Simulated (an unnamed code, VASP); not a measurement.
# What r²SCAN cost for VAs

The system is a crystal of composition VAs. A run at the r²SCAN level (6 atoms, 6×6×6 k mesh) needed 10 min in VASP, with 1 MPI rank on an Intel Xeon Platinum 8488C (Sapphire Rapids).

Starting cell: 6 atoms, space group P6/mmm, edges of 5.541, 5.541 and 3.802 Å, angles of 90°, 90° and 120°, 16.85 Å³ per atom. Relaxation of cell and atoms, run with the unnamed code. Further output: populations. Settings: plane waves to 420 eV with PAW; a 6×6×10 k mesh; spin-polarised; PBEsol. Result: relaxed volume 16.83 Å³/atom, no gap, net moment 0.78 μB.

Another cell: 6 atoms, space group P6/mmm, edges of 5.681, 5.681 and 3.150 Å, angles of 90°, 90° and 120°, 14.67 Å³ per atom. Single point with forces, stress and populations, run with VASP 6.6.1. Settings: plane waves to 550 eV with PAW (As, V_sv); a 6×6×6 k mesh; spin-polarised. r²SCAN took 10 min with 1 MPI rank on an Intel Xeon Platinum 8488C (Sapphire Rapids). Result: no gap, pressure 32.9 GPa.

The time of r²SCAN includes a first step with PBE, which took 4.1 min.

Each step of the r²SCAN run was launched with `mpirun -np 1 vasp_std > vasp.out`.

Times are wall-clock times, each measured once on a host shared with other jobs, which makes it rough. The unnamed code was a development build of December 2026. Results belong to these settings; their convergence is not shown here.
